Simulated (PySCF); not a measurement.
# CH5AlNO: results and run times by method

CH5AlNO (SMILES O=C[NH][AlH3-]) has 9 atoms, and is taken here with a charge of −1 and with spin multiplicity 1. A run at the B2PLYP/aug-cc-pVDZ level (141 basis functions) needed 76 s in PySCF, on 1 thread of an Intel Xeon at 2.5 GHz (Skylake/Cascade Lake).

Neighbour distances include: Al–N 1.90 Å, C–O 1.22 Å, C–N 1.33 Å, Al–H 1.59 to 1.62 Å. Single points, computed with PySCF 2.14.0. Each one ran with 1 thread of an Intel Xeon at 2.5 GHz (Skylake/Cascade Lake).

| Method | Basis | Energy (hartree) | HOMO–LUMO gap (eV) | Wall time | Notes |
| --- | --- | --- | --- | --- | --- |
| SVWN5 | def2-TZVP (160 functions) | −411.26314 | 5.16 | 2.2 min | also forces |
| HF | def2-SVP (85 functions) | −411.85662 | 13.87 | 15 s | also forces |
| B3LYP | 6-31G* (74 functions) | −413.59275 | 7.07 | 54 s | Cartesian functions; also forces |
| PBE0 | def2-TZVP (160 functions) | −413.36321 | 7.33 | 3.0 min | also forces |
| B2PLYP | aug-cc-pVDZ (141 functions) | −413.34034 | – | 76 s | 8 frozen orbitals |

On like hardware and at like settings, PBE0/def2-TZVP took about 1.4 times as long as SVWN5/def2-TZVP. No ratio to SVWN5/def2-TZVP is drawn for B3LYP/6-31G* or B2PLYP/aug-cc-pVDZ, since the runs differ in settings.

The B2PLYP/aug-cc-pVDZ run was launched with `OMP_NUM_THREADS=1 python calc.py`.

Times are wall-clock times, each measured once on a host shared with other jobs, which makes it rough. Results belong to these settings; their convergence is not shown here.
